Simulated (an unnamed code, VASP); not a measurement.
# Timings for Sn3Si13: HSE06

The system is a periodic cell of composition Sn3Si13. A run at the HSE06 level (64 atoms, 1×1×1 k mesh) finished in 4.0 min in the unnamed code, on 7 threads of an Arm Neoverse V2.

Cell: 64 atoms, space group P1, edges of 11.281 Å, angles of 90°, 22.43 Å³ per atom. Single point with forces, populations and analysis of states, run with the unnamed code. Settings: plane waves to 420 eV with PAW; a 1×1×1 k mesh; no spin polarisation. HSE06 took 4.0 min on 7 threads of an Arm Neoverse V2. Result: gap 0.97 eV, largest force 0.068 eV/Å.

The cell is the same as above. Single point with forces and stress, run with VASP 6.6.1. Settings: plane waves to 520 eV with PAW (Si, Sn_d); a 1×1×1 shifted k mesh; no spin polarisation; PBEsol. Result: gap 1.17 eV, pressure 0.0 GPa, largest force 0.026 eV/Å.

Times are wall-clock times, each measured once on a host shared with other jobs, which makes it rough. The times of the unnamed code are those of a development build of December 2026. Gaps are read on the k mesh, which can miss the band edges. Results belong to these settings; their convergence is not shown here.
